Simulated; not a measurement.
How long does CCSD(T) take for AlBSiH5O?

AlBSiH5O has 9 atoms, and is taken here with a charge of +1 and with spin multiplicity 1. A run at the CCSD(T)/def2-TZVPP level (216 basis functions) needed 60 s, on 2 threads of an Arm Neoverse V2. Every run below took under five minutes.

Neighbour distances include: Al–Si 2.50 Å, Al–O 1.96 Å, B–Si 1.98 Å, Si–H 1.50 Å. Single points, computed with an electronic-structure code. Settings: def2-TZVPP (216 functions). Each run used 2 threads of an Arm Neoverse V2.

Method     Energy (hartree)  Correlation energy (hartree)  HOMO–LUMO gap (eV)  Wall time  Notes
PBE-D4     −634.33665        –                             –                   2.0 s
r²SCAN-D4  −634.62648        –                             –                   4.3 s
B3LYP-D4   −634.80532        –                             –                   2.7 s
PBE0-D4    −634.38837        –                             2.81                2.9 s
ωB97M-V    −634.65516        –                             –                   10 s
CCSD(T)    −633.65594        −0.58785                      –                   60 s       12 frozen orbitals

At the same numerical settings on the same kind of machine, r²SCAN-D4 took about 2.1 times as long as PBE-D4, ωB97M-V about 5.0 times and CCSD(T) about 30 times.

The CCSD(T) run was launched with:
    dft run in.yaml --threads 2 --pin off --events-out ev --progress --plain --max-ram 4352MiB

Times are wall-clock times, each measured once on a shared host, where other jobs can slow it. The times of the program are those of a development build of December 2026. Unless noted, its times include a search for a lower state from other starts. Results belong to these settings; their convergence is not shown here.
